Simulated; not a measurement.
# NaI2: results and run times by method

NaI2 has 3 atoms, and is taken here as neutral and with spin multiplicity 4, which need not be its ground state. A geometry optimisation at the B3LYP-D4/def2-TZVP level (132 basis functions) finished in 16 s, on 4 threads of an Arm Neoverse V1. Every run below took under a minute.

Neighbour distances at the start: I–I 3.38 Å, Na–I 2.89 Å. Geometry optimisation, computed with an electronic-structure code. Settings: def2-TZVP (132 functions); unrestricted; no search from other starts; core potential. B3LYP-D4 took 16 s on 4 threads of an Arm Neoverse V1. Result: energy −757.88179 hartree, dipole 1.20 D.

The geometry is the same as at the start above. Single point, run with an electronic-structure code. Settings: def2-SVP (67 functions); unrestricted; core potential. BHLYP took 4.4 s on 4 threads of an Arm Neoverse V1. Result: energy −757.45066 hartree.

The B3LYP-D4/def2-TZVP run was launched with `dft run in.yaml --threads 4 --pin off --events-out ev --progress --plain --max-ram 3916MiB`.

Times are wall-clock times, each measured once on a shared host, where other jobs can slow it. The program was a development build of December 2026, and later builds may differ in speed. Unless noted, its times include a search for a lower state from other starts. Results belong to these settings; their convergence is not shown here.
